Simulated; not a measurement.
C6H6OS at 3 levels of theory: results, times and hardware

C6H6OS (SMILES OC1=CCC(=S)C=C1) has 14 atoms, and is taken here as neutral and with spin multiplicity 1. A run at the CCSD(T)/def2-SVP level (146 basis functions) took 2.1 min, on 2 threads of an Intel Xeon at 2.5 GHz (Skylake/Cascade Lake).

Neighbour distances include: C–S 1.66 Å, C–O 1.36 Å, C–C 1.36 to 1.52 Å, O–H 0.98 Å. Single points, computed with an electronic-structure code. Hardware for each run: 2 threads of an Intel Xeon at 2.5 GHz (Skylake/Cascade Lake).

Method   Basis                       Energy (hartree)  Correlation energy (hartree)  Wall time  Notes
MP2      def2-TZVPP (343 functions)  −704.52621        −1.35662                      73 s       12 frozen orbitals
CCSD(T)  def2-SVP (146 functions)    −703.88720        −1.19938                      2.1 min    12 frozen orbitals

No cost ratio is given, since the runs differ in settings.

Another geometry was used too. Neighbour distances include: C–S 1.65 Å, C–O 1.36 Å, C–C 1.35 to 1.50 Å, O–H 0.96 Å. Single point, computed with an electronic-structure code. Settings: def2-SVP (146 functions); no search from other starts. r²SCAN-D4 took 6.9 s on 2 threads of an Intel Xeon at 2.5 GHz (Skylake/Cascade Lake). Result: energy −705.07755 hartree, HOMO–LUMO gap 1.65 eV.

The CCSD(T)/def2-SVP run was launched with:
    dft run input.yaml --threads 2 --pin off --max-ram 5220MiB --events-out events.jsonl --progress --plain --runs-dir runs

Times are wall-clock times, each measured once on a shared host, where other jobs can slow it. The times of the program are those of a development build of December 2026. Unless noted, its times include a search for a lower state from other starts. Results belong to these settings; their convergence is not shown here.
